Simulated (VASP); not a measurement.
# TbP at 4 levels of theory: results, times and hardware

The system is a crystal of composition TbP. A run at the r²SCANh level (2 atoms, 4×4×4 k mesh) finished in 22 min in VASP, with 1 MPI rank on an Intel Xeon Platinum 8488C (Sapphire Rapids).

Cell: 2 atoms, space group Fm-3m, edges of 4.022 Å, angles of 60°, 23.00 Å³ per atom. Single points with populations, computed with VASP 6.6.1. Settings: spin-polarised.

| Method | Basis | k mesh | Gap (eV) | Pressure (GPa) | Net moment (μB) | Wall time | Hardware | Notes |
| --- | --- | --- | --- | --- | --- | --- | --- | --- |
| PBE | PAW (P, Tb), 900 eV | 17×17×17 | none | 0.4 | 5.98 | 27 min | 1 MPI rank, Intel Xeon Platinum 8488C (Sapphire Rapids) |  |
| r²SCAN | PAW (P, Tb), 800 eV | 7×7×7 | none | 0.5 | 6.01 | 7.0 min | 1 MPI rank, Intel Xeon Platinum 8488C (Sapphire Rapids) | also fields on a grid |
| r²SCAN | PAW (P, Tb), 520 eV | 8×8×8 | none | −1.1 | 6.03 | 13 min | 1 MPI rank, Intel Xeon Platinum 8375C (Ice Lake) |  |

No ratio to PBE is drawn for r²SCAN (7×7×7 mesh) or r²SCAN (8×8×8 mesh), since the runs differ in hardware or settings. The times of r²SCAN (7×7×7 mesh) and r²SCAN (8×8×8 mesh) include a first step with PBE, which took 2.6 min and 3.9 min.

The starting cell is the same as above. Relaxation of cell and atoms, run with VASP 6.6.1. Further output: populations. Settings: plane waves to 800 eV with PAW (P, Tb); an 8×8×8 k mesh; spin-polarised. r²SCAN+U (U = 5 eV on Tb) took 2.0 h with 1 MPI rank on an AMD EPYC 9R14 (Zen 4). Result: relaxed volume 23.36 Å³/atom, no gap, net moment 6.01 μB.

The time of r²SCAN+U includes a first relaxation with PBE, which took 21 min.

Another cell: 2 atoms, space group Fm-3m, edges of 3.734 Å, angles of 60°, 18.40 Å³ per atom. Single point with populations, run with VASP 6.6.1. Settings: plane waves to 520 eV with PAW (P, Tb_3); a 4×4×4 k mesh; spin-polarised. r²SCANh took 22 min with 1 MPI rank on an Intel Xeon Platinum 8488C (Sapphire Rapids). Result: no gap, pressure 32.5 GPa.

The time of r²SCANh includes a first step with PBE, which took 8.5 s.

Each step of the r²SCANh run was launched with `mpirun -np 1 vasp_std > vasp.out`.

Each time is the wall time of a single run on a shared host, where other jobs can slow it. The 4×4×4 mesh is coarse, and a denser one would cost more. Some runs may not have reached the lowest state. Results belong to these settings; their convergence is not shown here.
